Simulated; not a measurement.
# How long does CCSDT(Q) take for BGeHF?

BGeHF has 4 atoms, and is taken here as neutral and with spin multiplicity 4, which need not be its ground state. A run at the CCSDT(Q)/cc-pVDZ level (60 basis functions) finished in 82 s, on 1 thread of an Intel Xeon Platinum 8259CL (Cascade Lake). Every run below took under five minutes.

Neighbour distances: B–Ge 2.04 Å, B–F 1.31 Å, Ge–H 1.54 Å. Single points, run with an electronic-structure code. Settings: cc-pVDZ (60 functions). Hardware for each run: 1 thread of an Intel Xeon Platinum 8259CL (Cascade Lake).

| Method | Energy (hartree) | Correlation energy (hartree) | Wall time | Notes |
| --- | --- | --- | --- | --- |
| LDA | −2198.06186 | – | 0.87 s | unrestricted |
| PBE | −2201.70574 | – | 1.6 s | unrestricted |
| B97M-V | −2201.73276 | – | 7.0 s | unrestricted |
| r²SCAN | −2202.09304 | – | 3.7 s | unrestricted |
| HF | −2199.97227 | – | 1.4 s | unrestricted |
| B3LYP | −2202.20202 | – | 3.0 s | unrestricted |
| PBE0 | −2201.76580 | – | 2.5 s | unrestricted |
| ωB97M-V | −2202.00025 | – | 11 s | unrestricted |
| B2PLYP | −2201.63429 | – | 3.2 s | 16 frozen orbitals; unrestricted |
| MP2 | −2200.27422 | −0.30507 | 1.8 s | 16 frozen orbitals; restricted open-shell |
| RPA@PBE | −2200.44685 | −0.51610 | 2.3 s | 16 frozen orbitals; unrestricted |
| CCSD(T) | −2200.30826 | −0.33599 | 6.0 s | 16 frozen orbitals; unrestricted |
| CCSDT(Q) | −2200.31010 | −0.33783 | 82 s | 16 frozen orbitals; unrestricted |

No ratio to PBE is drawn for the higher levels, because of different settings or searches for a lower state. CCSDT(Q) lies 1.84 millihartree below CCSD(T).

The CCSDT(Q) run was launched with `dft run in.yaml --threads 1 --pin off --events-out ev --progress --plain --max-ram 2393MiB`.

Each time is the wall time of a single run on a host shared with other jobs, which makes it rough. The program was a development build of December 2026, and later builds may differ in speed. Unless noted, its times include a search for a lower state from other starts. The results hold for the settings shown, and need not be converged.
